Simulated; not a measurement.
# Timings for C2HMgN: HF and r²SCAN

C2HMgN (SMILES [C]=C=[N][MgH]) has 5 atoms, and is taken here as neutral and with spin multiplicity 3, which need not be its ground state. A run at the r²SCAN-D4/def2-SVP level (65 basis functions) took 2.6 s, on 1 thread of an Arm Neoverse V2. Every run below took under ten seconds.

Neighbour distances: Mg–N 1.88 Å, C–N 1.22 Å, C–C 1.31 Å, Mg–H 1.56 Å. Single points, computed with an electronic-structure code. Settings: unrestricted. Each run used 1 thread of an Arm Neoverse V2.
- r²SCAN-D4 (def2-SVP, 65 functions; no search from other starts): 2.6 s; energy −331.21241 hartree
- HF (STO-3G, 25 functions): 0.14 s; energy −326.11378 hartree

No cost ratio is given, since the runs differ in settings. ⟨S²⟩ of the unrestricted determinant reaches 2.19, against 2.00 for a pure spin state.

The r²SCAN-D4/def2-SVP run was launched with `dft run input.yaml --threads 1 --pin off --max-ram 2610MiB --events-out events.jsonl --progress --plain --runs-dir runs`.

Times are wall-clock times, each measured once on a shared host, where other jobs can slow it. The times of the program are those of a development build of December 2026. Unless noted, its times include a search for a lower state from other starts. Results belong to these settings; their convergence is not shown here.
